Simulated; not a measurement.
# Al32O48Cl: results and run times by method

The system is a supercell of composition Al32O48Cl. A run at the HSE06 level (81 atoms, 1×1×1 k mesh) needed 45 s, on one NVIDIA H100 GPU and 4 threads of an AMD EPYC 7R13 (Zen 3), building on an earlier run. Every run below took under a minute.

Cell: 81 atoms, edges of 10.361 Å, angles of 55.3°, 8.65 Å³ per atom. Single points with forces, computed with an electronic-structure code. Settings: a 1×1×1 k mesh; spin-polarised; total moment held. Each run used one NVIDIA H100 GPU and 4 threads of an AMD EPYC 7R13 (Zen 3).

| Method | Basis | Gap (eV) | Largest force (eV/Å) | Net moment (μB) | Wall time | Notes |
| --- | --- | --- | --- | --- | --- | --- |
| PBE | PAW (an earlier set), 420 eV | 1.21 | 0.017 | 1.00 | 4.1 s | started from an earlier run |
| r²SCAN | PAW (an earlier set), 500 eV | 1.98 | 0.235 | 1.00 | 7.3 s |  |
| HSE06 | PAW (an earlier set), 420 eV | 3.25 | 0.329 | 1.00 | 45 s | started from an earlier run; also populations, field gradients and analysis of states |

No ratio to PBE is drawn for r²SCAN or HSE06, since the runs differ in settings. The gap is 2.04 eV wider with HSE06 than with PBE.

Each time is the wall time of a single run on a shared host, where other jobs can slow it. Other jobs may have used the GPU too. The program was a development build of December 2026, and later builds may differ in speed. With spin, its times can include a search for a lower state. Gaps lie between the cell's highest filled and lowest empty level on the k mesh. The 1×1×1 mesh is coarse, and a denser one would cost more. Results belong to these settings; their convergence is not shown here.
